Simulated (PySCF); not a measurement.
# The cost of calculations on WOF3

WOF3 has 5 atoms, and is taken here as neutral and with spin multiplicity 2. A run at the PBE0 level (88 basis functions) took 4.4 s in PySCF, on 2 threads of an Arm Neoverse V2, building on an earlier run.

Neighbour distances: W–F 1.86 to 1.89 Å, W–O 1.71 Å. Single points with forces, run with PySCF 2.14.0. Settings: W def2-SVP with ECP60, O def2-SVP, F def2-SVP (88 functions); unrestricted; density fitting; started from an earlier run. Each run used 2 threads of an Arm Neoverse V2.
- revPBE: 3.7 s; energy −441.69187 hartree, dipole 0.70 D
- M06-L: 6.9 s; energy −441.72374 hartree, dipole 0.73 D
- r²SCAN: 6.6 s; energy −441.61358 hartree, dipole 0.72 D
- PBE0: 4.4 s; energy −441.34563 hartree, dipole 0.72 D

No ratio to revPBE is drawn for M06-L, r²SCAN or PBE0, because of a start from an earlier run.

The PBE0 run was launched with `OMP_NUM_THREADS=2 python run.py`.

Times are wall-clock times, each measured once on a host shared with other jobs, which makes it rough. The results hold for the settings shown, and need not be converged.
